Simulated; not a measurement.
# Timings for GaSnSiH3O: HF and r²SCAN

GaSnSiH3O has 7 atoms, and is taken here as neutral and with spin multiplicity 1. A run at the r²SCAN-D4/def2-SVP level (105 basis functions) finished in 1.9 s, on 2 threads of an Intel Xeon Platinum 8259CL (Cascade Lake). Every run below took under ten seconds.

Neighbour distances include: Sn–Si 2.60 Å, Ga–O 1.89 Å, Si–O 1.58 Å, Sn–H 1.78 to 1.89 Å. Single points, computed with an electronic-structure code. Each one ran with 2 threads of an Intel Xeon Platinum 8259CL (Cascade Lake).
- r²SCAN-D4 (def2-SVP, 105 functions; no search from other starts; core potential): 1.9 s; energy −2505.29596 hartree, HOMO–LUMO gap 2.21 eV
- HF (STO-3G, 62 functions): 5.4 s; energy −8225.26105 hartree

No ratio is drawn from the two times, since the runs differ in settings.

The r²SCAN-D4/def2-SVP run was launched with `dft run input.yaml --threads 2 --pin off --max-ram 4350MiB --events-out events.jsonl --progress --plain --runs-dir runs`.

Times are wall-clock times, each measured once on a shared host, where other jobs can slow it. The program was a development build of December 2026, and later builds may differ in speed. Unless noted, its times include a search for a lower state from other starts. Results belong to these settings; their convergence is not shown here.
